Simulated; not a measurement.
How long does PBE0 take for CH4GeOS?

CH4GeOS (SMILES C[S][Ge][OH]) has 8 atoms, and is taken here as neutral and with spin multiplicity 3, which need not be its ground state. A run at the PBE0/def2-TZVPD level (213 basis functions) needed 17 s, on 2 threads of an Arm Neoverse V2. Every run below took under a minute.

Neighbour distances include: Ge–S 2.25 Å, Ge–O 1.78 Å, C–S 1.82 Å, O–H 0.97 Å. Single point, run with an electronic-structure code. Settings: def2-TZVPD (213 functions); unrestricted. PBE0 took 17 s on 2 threads of an Arm Neoverse V2. Result: energy −2590.40826 hartree.

Another geometry was used too. Neighbour distances include: Ge–S 2.28 Å, Ge–O 1.75 Å, C–S 1.83 Å, O–H 0.96 Å. Single point, computed with an electronic-structure code. Settings: def2-SVP (98 functions); unrestricted; no search from other starts. r²SCAN-D4 took 3.6 s on 2 threads of an Arm Neoverse V2. Result: energy −2590.29714 hartree.

The PBE0/def2-TZVPD run was launched with:
    dft run input.yaml --threads 2 --pin off --max-ram 5220MiB --events-out events.jsonl --progress --plain --runs-dir runs

Times are wall-clock times, each measured once on a host shared with other jobs, which makes it rough. The times of the program are those of a development build of December 2026. Unless noted, its times include a search for a lower state from other starts. The results hold for the settings shown, and need not be converged.
